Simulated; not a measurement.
# Timings for C2HF5O: PBE, CCSD(T) and more

C2HF5O (SMILES FC(F)OC(F)(F)F) has 9 atoms, and is taken here as neutral and with spin multiplicity 1. A run at the CCSD(T)/def2-TZVPP level (262 basis functions) needed 11 min, on 4 threads of an Arm Neoverse V2.

Neighbour distances: C–F 1.31 to 1.34 Å, C–O 1.35 to 1.39 Å, C–H 1.09 Å. Single points, run with an electronic-structure code. Each run used 4 threads of an Arm Neoverse V2.

| Method | Basis | Energy (hartree) | Correlation energy (hartree) | HOMO–LUMO gap (eV) | Dipole (D) | Wall time | Notes |
| --- | --- | --- | --- | --- | --- | --- | --- |
| LDA | def2-TZVPP (262 functions) | −647.20322 | – | 9.82 | – | 1.4 s |  |
| revPBE-D4 | def2-TZVPP (262 functions) | −651.35668 | – | 9.77 | – | 2.6 s |  |
| B97M-V | def2-TZVPP (262 functions) | −651.35643 | – | 10.65 | – | 12 s |  |
| r²SCAN-D4 | def2-TZVPP (262 functions) | −651.28462 | – | 11.00 | 1.21 | 6.0 s | also forces |
| HSE06-D4 | def2-TZVPP (262 functions) | −650.90104 | – | 11.83 | – | 4.1 s |  |
| PBE0-D4 | def2-TZVPP (262 functions) | −650.92772 | – | 12.62 | – | 3.9 s |  |
| r²SCAN0-D4 | def2-TZVPP (262 functions) | −651.19615 | – | 13.50 | – | 7.0 s |  |
| B2PLYP | def2-TZVPP (262 functions) | −651.18495 | – | – | – | 7.5 s | 8 frozen orbitals |
| MP2 | def2-QZVPP (486 functions) | −650.65125 | −1.93960 | – | – | 32 s | 8 frozen orbitals |
| RPA@PBE | def2-TZVPP (262 functions) | −651.23439 | −2.65568 | – | – | 8.0 s | 8 frozen orbitals |
| CCSD(T) | def2-TZVPP (262 functions) | −650.52811 | −1.84436 | – | – | 11 min | 8 frozen orbitals |

With matching settings and hardware, B2PLYP/def2-TZVPP took about 5.2 times as long as LDA/def2-TZVPP, RPA@PBE/def2-TZVPP about 5.5 times and CCSD(T)/def2-TZVPP about 470 times. No ratio to LDA/def2-TZVPP is drawn for r²SCAN-D4/def2-TZVPP or MP2/def2-QZVPP, since the runs differ in settings.

Another geometry was used too. Neighbour distances: C–F 1.32 to 1.34 Å, C–O 1.37 to 1.38 Å, C–H 1.09 Å. Single points, computed with an electronic-structure code.

| Method | Basis | Energy (hartree) | Correlation energy (hartree) | HOMO–LUMO gap (eV) | Dipole (D) | Wall time | Hardware | Notes |
| --- | --- | --- | --- | --- | --- | --- | --- | --- |
| PBE-D4 | def2-TZVPP (262 functions) | −650.92828 | – | 9.78 | 1.57 | 5.5 s | 2 threads, AMD EPYC 7R13 (Zen 3) | also forces |
| MP2 | def2-QZVPP (486 functions) | −650.64931 | −1.93945 | – | – | 11 s | 1 × NVIDIA H100 + 2 threads, AMD EPYC 7R13 (Zen 3) | 8 frozen orbitals |
| CCSD(T) | def2-TZVPP (262 functions) | −650.52622 | −1.84422 | – | – | 20 s | 1 × NVIDIA H100 + 2 threads, AMD EPYC 7R13 (Zen 3) | 8 frozen orbitals |

No ratio to PBE-D4/def2-TZVPP is drawn for MP2/def2-QZVPP or CCSD(T)/def2-TZVPP, since the runs differ in hardware and settings.

Neighbour distances at the start: C–F 1.32 to 1.34 Å, C–O 1.35 to 1.37 Å, C–H 1.10 Å. Geometry optimisation, run with an electronic-structure code. Settings: def2-TZVP (254 functions). PBE0-D4 took 23 s on one NVIDIA H100 GPU and 2 threads of an AMD EPYC 7R13 (Zen 3). Result: energy −650.92536 hartree, dipole 1.70 D.

The CCSD(T)/def2-TZVPP (CPU) run was launched with `dft run in.yaml --threads 4 --pin off --events-out ev --progress --plain --max-ram 11315MiB`.

Times are wall-clock times, each measured once on a host shared with other jobs, which makes it rough. Other jobs may have used the GPU too. The times of the program are those of a development build of December 2026. Unless noted, its times include a search for a lower state from other starts. The results hold for the settings shown, and need not be converged.
